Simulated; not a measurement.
# The cost of calculations on SnHCl2F

SnHCl2F (SMILES [F][SnH]([Cl])[Cl]) has 5 atoms, and is taken here as neutral and with spin multiplicity 3, which need not be its ground state. A run at the CCSD(T)/def2-SVP level (81 basis functions) finished in 3.0 min, on 1 thread of an Arm Neoverse V1.

Neighbour distances: Sn–Cl 2.29 Å, Sn–F 1.90 Å, Sn–H 1.69 Å. Single points, computed with an electronic-structure code. Settings: def2-SVP (81 functions); unrestricted; core potential. Hardware for each run: 1 thread of an Arm Neoverse V1.

| Method | Energy (hartree) | Correlation energy (hartree) | Wall time | Notes |
| --- | --- | --- | --- | --- |
| PBE | −1234.20830 | – | 31 s |  |
| SVWN5 | −1230.75009 | – | 15 s |  |
| r²SCAN | −1234.65958 | – | 69 s |  |
| HF | −1231.87095 | – | 34 s |  |
| B3LYP | −1234.76707 | – | 52 s |  |
| HSE06 | −1234.25307 | – | 63 s |  |
| PBE0 | −1234.27286 | – | 44 s |  |
| B2PLYP | −1234.00538 | – | 89 s | 15 frozen orbitals |
| MP2 | −1232.41006 | −0.53911 | 37 s | 15 frozen orbitals |
| RPA@PBE | −1232.72168 | −0.94051 | 57 s | 15 frozen orbitals |
| CCSD(T) | −1232.46362 | −0.59268 | 3.0 min | 15 frozen orbitals |

No ratio to PBE is drawn for the higher levels, because of different settings or searches for a lower state. MP2 gives 91 % of the correlation energy of CCSD(T).

The CCSD(T) run was launched with `dft run run.yaml --threads 1 --pin off --max-ram 2610MiB --events-out events.jsonl --progress --plain --runs-dir runs`.

Each time is the wall time of a single run on a host shared with other jobs, which makes it rough. The times of the program are those of a development build of December 2026. Unless noted, its times include a search for a lower state from other starts. Results belong to these settings; their convergence is not shown here.
